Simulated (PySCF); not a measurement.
# How long does PBE0 take for C9H11N?

C9H11N (SMILES C=CC(=C)C=CCCC#N) has 21 atoms, and is taken here as neutral and with spin multiplicity 1. A run at the PBE0/def2-SVP level (195 basis functions) needed 11 s in PySCF, on 1 thread of an AMD EPYC 9R45 (Zen 5). Every run below took under a minute.

Neighbour distances: C–N 1.14 Å, C–C 1.32 to 1.54 Å, C–H 1.08 to 1.09 Å. Single point, computed with PySCF 2.14.0 (with in-house routines). Settings: def2-SVP (195 functions); density fitting. PBE0 took 11 s on 1 thread of an AMD EPYC 9R45 (Zen 5). Result: energy −403.46411 hartree, HOMO–LUMO gap 5.98 eV, dipole 3.86 D.

The geometry is the same as above. NMR calculation, computed with PySCF 2.14.0 (with in-house routines). Settings: 6-31G* (162 functions); density fitting. KT2 took 32 s on 1 thread of an AMD EPYC 9R45 (Zen 5). Result: mean C shielding 100.9 ppm, mean H shielding 27.89 ppm, HOMO–LUMO gap 4.10 eV.

Times are wall-clock times, each measured once on a host shared with other jobs, which makes it rough. Results belong to these settings; their convergence is not shown here.
